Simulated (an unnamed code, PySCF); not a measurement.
C7H12 at 13 levels of theory: results, times and hardware

C7H12 (SMILES C1CC2CCC1C2) has 19 atoms, and is taken here as neutral and with spin multiplicity 1. A run at the CCSD(T)/def2-TZVPP level (385 basis functions) took 3.3 min in the unnamed code, on one NVIDIA H100 GPU and 2 threads of an AMD EPYC 7R13 (Zen 3).

Neighbour distances: C–C 1.53 to 1.55 Å, C–H 1.09 Å. Single points, run with the unnamed code.

Method      Basis                       Energy (hartree)  Correlation energy (hartree)  HOMO–LUMO gap (eV)  Wall time  Hardware                                                 Notes
LDA         def2-TZVPP (385 functions)  −271.49238        –                             6.90                3.3 s      1 × NVIDIA H100 + 2 threads, AMD EPYC 7R13 (Zen 3)
revPBE-D4   def2-TZVPP (385 functions)  −274.03669        –                             7.06                3.4 s      1 × NVIDIA H100 + 2 threads, AMD EPYC 7R13 (Zen 3)
B97M-V      def2-TZVPP (385 functions)  −274.08315        –                             7.51                5.5 s      1 × NVIDIA H100 + 2 threads, AMD EPYC 7R13 (Zen 3)
r²SCAN-D4   def2-TZVPP (385 functions)  −273.90112        –                             –                   8.6 s      8 threads, Intel Xeon at 2.5 GHz (Skylake/Cascade Lake)
HSE06-D4    def2-TZVPP (385 functions)  −273.73188        –                             8.36                7.5 s      1 × NVIDIA H100 + 2 threads, AMD EPYC 7R13 (Zen 3)
PBE0-D4     def2-TZVPP (385 functions)  −273.75032        –                             9.13                3.7 s      1 × NVIDIA H100 + 2 threads, AMD EPYC 7R13 (Zen 3)
r²SCANh-D4  def2-TZVPP (385 functions)  −273.89421        –                             8.68                6.5 s      1 × NVIDIA H100 + 2 threads, AMD EPYC 7R13 (Zen 3)
PBE-QIDH    def2-TZVPP (385 functions)  −273.70372        –                             –                   8.0 s      1 × NVIDIA H100 + 2 threads, AMD EPYC 7R13 (Zen 3)       7 frozen orbitals
MP2         def2-QZVPP (759 functions)  −273.43692        −1.26989                      –                   8.5 s      1 × NVIDIA H100 + 2 threads, AMD EPYC 7R13 (Zen 3)       7 frozen orbitals
RPA@PBE     def2-TZVPP (385 functions)  −274.06489        −1.97267                      –                   4.7 s      1 × NVIDIA H100 + 2 threads, AMD EPYC 7R13 (Zen 3)       7 frozen orbitals
CCSD(T)     def2-TZVPP (385 functions)  −273.46375        −1.30870                      –                   3.3 min    1 × NVIDIA H100 + 2 threads, AMD EPYC 7R13 (Zen 3)       7 frozen orbitals

No ratio to LDA/def2-TZVPP is drawn for the higher levels, because of different hardware or settings or a GPU on a shared host.

Neighbour distances: C–C 1.53 to 1.55 Å, C–H 1.09 Å. NMR calculations, run with PySCF 2.14.0 (with in-house routines). Settings: pcSseg-2 (420 functions); density fitting. Hardware for each run: 2 threads of an AMD EPYC.

Method   Mean C shielding (ppm)  Mean H shielding (ppm)  HOMO–LUMO gap (eV)
KT3      146.0                   30.07                   6.57
ωB97X-D  149.4                   30.18                   12.14

The CCSD(T)/def2-TZVPP run was launched with:
    dft run in.yaml --threads 2 --pin off --events-out ev --progress --plain --max-ram 32768MiB --backend cuda --devices 0, --max-vram 18GiB

Times are wall-clock times, each measured once on a shared host, where other jobs can slow it. Other jobs may have used the GPU too. The unnamed code was a development build of December 2026, and later builds may differ in speed. Unless noted, its times include a search for a lower state from other starts. The results hold for the settings shown, and need not be converged.
